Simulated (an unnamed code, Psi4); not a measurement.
How long does MP2 take for AuCl2?

AuCl2 has 3 atoms, and is taken here with a charge of −1 and with spin multiplicity 3, which need not be its ground state. A run at the MP2/def2-SVPD level (89 basis functions) needed 4.5 s in Psi4, on 1 thread of an Intel Xeon 6975P-C (Granite Rapids).

Neighbour distances: Au–Cl 2.32 Å. Single points, run with the unnamed code. Settings: unrestricted; no search from other starts; core potential. Hardware for each run: 4 threads of an Arm Neoverse V2.

Method        Basis                       Energy (hartree)  Notes
PBE-D4        def2-TZVPD (135 functions)  −1055.88774       started from an earlier run
r²SCAN-D4     def2-TZVPD (135 functions)  −1056.20903       started from an earlier run
B3LYP-D3(BJ)  def2-SVPD (89 functions)    −1055.97684       also forces
PBE0-D4       def2-TZVPD (135 functions)  −1055.89377

No ratio to PBE-D4/def2-TZVPD is drawn for r²SCAN-D4/def2-TZVPD, B3LYP-D3(BJ)/def2-SVPD or PBE0-D4/def2-TZVPD, because of different settings or a start from an earlier run. The highest filled level lies above zero in at least one run, where the extra charge is then held only by the finite basis.

Another geometry was used too. Neighbour distances: Au–Cl 2.27 Å. Single points, run with Psi4 1.11. Settings: def2-SVPD (89 functions); unrestricted; core potential. Each run used 1 thread of an Intel Xeon 6975P-C (Granite Rapids).

Method  Energy (hartree)  Correlation energy (hartree)  Wall time  Notes
HF      −1053.50263       –                             5.4 s      also forces
TPSSh   −1055.87360       –                             33 s       also forces
MP2     −1054.15734       −0.65471                      4.5 s      10 frozen orbitals

No ratio to HF is drawn for TPSSh or MP2, since the runs differ in settings. The highest filled level lies above zero in at least one run, where the extra charge is then held only by the finite basis.

The MP2/def2-SVPD run was launched with:
    psi4 -n 1 aucl2.inp aucl2.out

Each time is the wall time of a single run on a shared host, where other jobs can slow it. The unnamed code was a development build of December 2026. The results hold for the settings shown, and need not be converged.
